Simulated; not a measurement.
# CH3BSi: results and run times by method

CH3BSi has 6 atoms, and is taken here with a charge of −1 and with spin multiplicity 2. A run at the CCSD(T)/def2-SVPD level (88 basis functions) finished in 15 s, on 2 threads of an AMD EPYC 7R43 (Zen 3). Every run below took under a minute.

Neighbour distances: Si–C 1.80 Å, B–C 1.50 Å, C–H 1.11 Å, B–H 1.22 to 1.23 Å. Single points, run with an electronic-structure code. Settings: unrestricted. Hardware for each run: 2 threads of an AMD EPYC 7R43 (Zen 3).

| Method | Basis | Energy (hartree) | Correlation energy (hartree) | Wall time | Notes |
| --- | --- | --- | --- | --- | --- |
| PBE0 | def2-TZVPD (144 functions) | −354.02274 | – | 6.0 s | also forces |
| MP2 | def2-TZVPPD (173 functions) | −353.57158 | −0.37102 | 8.7 s | 7 frozen orbitals |
| CCSD(T) | def2-SVPD (88 functions) | −353.40164 | −0.37093 | 15 s | 7 frozen orbitals |

No ratio to PBE0/def2-TZVPD is drawn for MP2/def2-TZVPPD or CCSD(T)/def2-SVPD, since the runs differ in settings. The highest filled level lies above zero in at least one run, where the extra charge is then held only by the finite basis.

Another geometry was used too. Neighbour distances: Si–C 1.83 Å, B–C 1.46 Å, C–H 1.11 Å, B–H 1.23 Å. Single point, computed with an electronic-structure code. Settings: def2-SVPD (88 functions); unrestricted; no search from other starts. r²SCAN-D4 took 3.6 s on 2 threads of an AMD EPYC 7R43 (Zen 3). Result: energy −353.99280 hartree.

The highest filled level lies above zero in at least one run, where the extra charge is then held only by the finite basis.

The CCSD(T)/def2-SVPD run was launched with `dft run input.yaml --threads 2 --pin off --max-ram 4350MiB --events-out events.jsonl --progress --plain --runs-dir runs`.

Times are wall-clock times, each measured once on a host shared with other jobs, which makes it rough. The program was a development build of December 2026, and later builds may differ in speed. Unless noted, its times include a search for a lower state from other starts. Results belong to these settings; their convergence is not shown here.
